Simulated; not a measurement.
# Timings for Ge5Si5: PBE, PBE0 and more

Ge5Si5 has 10 atoms, and is taken here as neutral and with spin multiplicity 1. A run at the PBE0-D4/def2-TZVP level (425 basis functions) finished in 67 s, on 4 threads of an Arm Neoverse V1, building on an earlier run. Every run below took under five minutes.

Neighbour distances: Ge–Ge 2.67 to 2.68 Å, Ge–Si 2.40 to 2.84 Å, Si–Si 2.39 to 2.76 Å. Single points, computed with an electronic-structure code. Settings: def2-TZVP (425 functions); no search from other starts; started from an earlier run. Each run used 4 threads of an Arm Neoverse V1.
- PBE-D4 (also forces): 21 s; energy −11830.47224 hartree, HOMO–LUMO gap 1.86 eV, dipole 0.64 D
- r²SCAN-D4: 37 s; energy −11832.52359 hartree, HOMO–LUMO gap 2.02 eV
- PBE0-D4: 67 s; energy −11830.81869 hartree, HOMO–LUMO gap 3.08 eV

No ratio to PBE-D4 is drawn for r²SCAN-D4 or PBE0-D4, since the runs differ in settings.

The PBE0-D4 run was launched with `dft run in.yaml --threads 4 --pin off --events-out ev --progress --plain --max-ram 6963MiB`.

Times are wall-clock times, each measured once on a shared host, where other jobs can slow it. The program was a development build of December 2026, and later builds may differ in speed. The results hold for the settings shown, and need not be converged.
